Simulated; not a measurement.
# The cost of calculations on C2H2FGaMg

C2H2FGaMg (SMILES [F][Ga]1[CH]=[CH][Mg]1) has 7 atoms, and is taken here as neutral and with spin multiplicity 1. A run at the r²SCAN-D4/def2-SVP level (102 basis functions) needed 1.9 s, on 2 threads of an Arm Neoverse V2. Every run below took under ten seconds.

Neighbour distances include: Mg–Ga 2.61 Å, Ga–F 1.87 Å, Ga–C 2.36 Å, Mg–C 2.21 Å. Single points, run with an electronic-structure code. Each run used 2 threads of an Arm Neoverse V2.

| Method | Basis | Energy (hartree) | Wall time | Notes |
| --- | --- | --- | --- | --- |
| r²SCAN-D4 | def2-SVP (102 functions) | −2301.57305 | 1.9 s | no search from other starts |
| HF | STO-3G (44 functions) | −2271.82419 | 0.99 s |  |

No ratio is drawn from the two times, since the runs differ in settings.

The r²SCAN-D4/def2-SVP run was launched with `dft run input.yaml --threads 2 --pin off --max-ram 4350MiB --events-out events.jsonl --progress --plain --runs-dir runs`.

Times are wall-clock times, each measured once on a shared host, where other jobs can slow it. The times of the program are those of a development build of December 2026. Unless noted, its times include a search for a lower state from other starts. Results belong to these settings; their convergence is not shown here.
